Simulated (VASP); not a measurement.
# SmTl at 3 levels of theory: results, times and hardware

The system is a crystal of composition SmTl. A run at the r²SCAN level (2 atoms, 10×10×10 k mesh) finished in 11 min in VASP, with 1 MPI rank on an Intel Xeon.

Cell: 2 atoms, space group Pm-3m, edges of 3.830 Å, angles of 90°, 28.09 Å³ per atom. Single points, run with VASP 6.6.1.
- PBE+U (plane waves to 600 eV with PAW (Sm, Tl_d); 8×8×8 mesh; U = 6 eV on Sm; spin-polarised; also populations): 88 s with 1 MPI rank on an Intel Xeon Platinum 8375C (Ice Lake); no gap, pressure 6.0 GPa, net moment 5.79 μB
- PBEsol+U (plane waves to 600 eV with PAW (Sm, Tl_d); 8×8×8 mesh; U = 6 eV on Sm; no spin polarisation; also fields on a grid): 3.4 min with 1 MPI rank on an AMD EPYC (Zen 3); no gap, pressure 1.1 GPa
- r²SCAN (plane waves to 800 eV with PAW (Sm, Tl_d); 10×10×10 mesh; spin-polarised; also populations): 11 min with 1 MPI rank on an Intel Xeon; no gap, pressure 3.9 GPa, net moment 5.85 μB

No ratio to PBE+U is drawn for r²SCAN, since the runs differ in hardware and settings. The time of r²SCAN includes a first step with PBE, which took 3.6 min.

Each step of the r²SCAN run was launched with `mpirun -np 1 vasp_std > vasp.out`.

Times are wall-clock times, each measured once on a host shared with other jobs, which makes it rough. Some runs may not have reached the lowest state. The results hold for the settings shown, and need not be converged.
